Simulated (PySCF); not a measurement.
What PBE and B3LYP cost for CH5Ge2NSe

CH5Ge2NSe (SMILES N#[C][GeH2][Se][GeH3]) has 10 atoms, and is taken here as neutral and with spin multiplicity 1. An NMR calculation at the B3LYP/pcSseg-1 level (182 basis functions) took 30 s in PySCF, on 1 thread of an Arm Neoverse V2. Every run below took under a minute.

Neighbour distances: Ge–Se 2.33 to 2.37 Å, Ge–C 1.93 Å, C–N 1.16 Å, Ge–H 1.53 to 1.54 Å. NMR calculations, run with PySCF 2.14.0 (with in-house routines). Settings: pcSseg-1 (182 functions); density fitting.

Method  Mean C shielding (ppm)  Mean H shielding (ppm)  HOMO–LUMO gap (eV)  Wall time  Hardware
KT3     75.9                    26.52                   4.33                32 s       1 thread, Arm Neoverse V2
PBE     63.8                    26.12                   4.20                32 s       1 thread, Arm Neoverse V2
B3LYP   59.2                    26.46                   5.76                30 s       1 thread, Arm Neoverse V2
PBE0    62.5                    26.30                   6.22                42 s       1 thread, Arm Neoverse V1

With matching settings and hardware, B3LYP took about as long as PBE. No ratio to PBE is drawn for PBE0, since the runs differ in hardware.

Times are wall-clock times, each measured once on a host shared with other jobs, which makes it rough. Results belong to these settings; their convergence is not shown here.
